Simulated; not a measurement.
# GaBi2O3 at 2 levels of theory: results, times and hardware

The system is a crystal of composition GaBi2O3. A run at the r²SCAN level (6 atoms, 12×12×12 k mesh) finished in 2.8 min, on 1 thread of an AMD EPYC (Zen 3). Every run below took under ten minutes.

Starting cell: 6 atoms, space group Immm, edges of 7.826 Å, angles of 153.5°, 152° and 38.9°, 16.69 Å³ per atom. Relaxation of cell and atoms, run with an electronic-structure code. Settings: plane waves to 420 eV with PAW; a 12×12×12 k mesh; no spin polarisation. PBE took 8.1 min on 1 thread of an AMD EPYC (Zen 3). Result: relaxed volume 16.72 Å³/atom, no gap.

Another cell: 6 atoms, space group Immm, edges of 7.693 Å, angles of 151.1°, 150.4° and 41.9°, 18.08 Å³ per atom. Single point with forces and stress, computed with an electronic-structure code. Settings: plane waves to 500 eV with PAW; a 12×12×12 k mesh; no spin polarisation. r²SCAN took 2.8 min on 1 thread of an AMD EPYC (Zen 3). Result: no gap, pressure −3.6 GPa, largest force 0.316 eV/Å.

The r²SCAN run was launched with `dft run input.yaml --threads 1 --pin off --max-ram 2560MiB --backend cpu --events-out ev --progress --plain --runs-dir out`.

Each time is the wall time of a single run on a host shared with other jobs, which makes it rough. The program was a development build of December 2026, and later builds may differ in speed. Results belong to these settings; their convergence is not shown here.
